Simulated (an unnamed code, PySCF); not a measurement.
The cost of calculations on C3H8O3Si

C3H8O3Si (SMILES O[SiH]1OCCCO1) has 15 atoms, and is taken here as neutral and with spin multiplicity 1. A run at the CCSD(T)/def2-SVP level (142 basis functions) needed 48 s in the unnamed code, on 4 threads of an Arm Neoverse N1.

Neighbour distances include: Si–O 1.64 to 1.66 Å, C–O 1.41 Å, C–C 1.52 Å, Si–H 1.48 Å. Single points, computed with the unnamed code. Hardware for each run: 4 threads of an Arm Neoverse N1.

Method   Basis                       Energy (hartree)  Correlation energy (hartree)  Wall time  Notes
MP2      def2-TZVPP (340 functions)  −633.41631        −1.32926                      15 s       11 frozen orbitals
CCSD(T)  def2-SVP (142 functions)    −632.69837        −1.14005                      48 s       11 frozen orbitals

No ratio is drawn from the two times, since the runs differ in settings.

Neighbour distances include: Si–O 1.64 to 1.66 Å, C–O 1.41 Å, C–C 1.52 Å, Si–H 1.48 Å. TDDFT calculation with polarisability, computed with PySCF 2.14.0 (with in-house routines). Settings: def2-SVPD (217 functions); density fitting; continuum solvent, acetonitrile; B3LYP (6 singlets). Result: lowest singlet excitation 7.36 eV, HOMO–LUMO gap 8.19 eV.

Another geometry was used too. Neighbour distances include: Si–O 1.61 to 1.63 Å, C–O 1.40 Å, C–C 1.53 Å, Si–H 1.45 Å. Single point, run with the unnamed code. Settings: def2-SVP (142 functions); no search from other starts. r²SCAN-D4 took 3.3 s on 4 threads of an Arm Neoverse N1. Result: energy −633.85593 hartree.

The CCSD(T)/def2-SVP run was launched with:
    dft run input.yaml --threads 4 --pin off --max-ram 7830MiB --events-out events.jsonl --progress --plain --runs-dir runs

Times are wall-clock times, each measured once on a shared host, where other jobs can slow it. The times of the unnamed code are those of a development build of December 2026. Unless noted, its times include a search for a lower state from other starts. The results hold for the settings shown, and need not be converged.
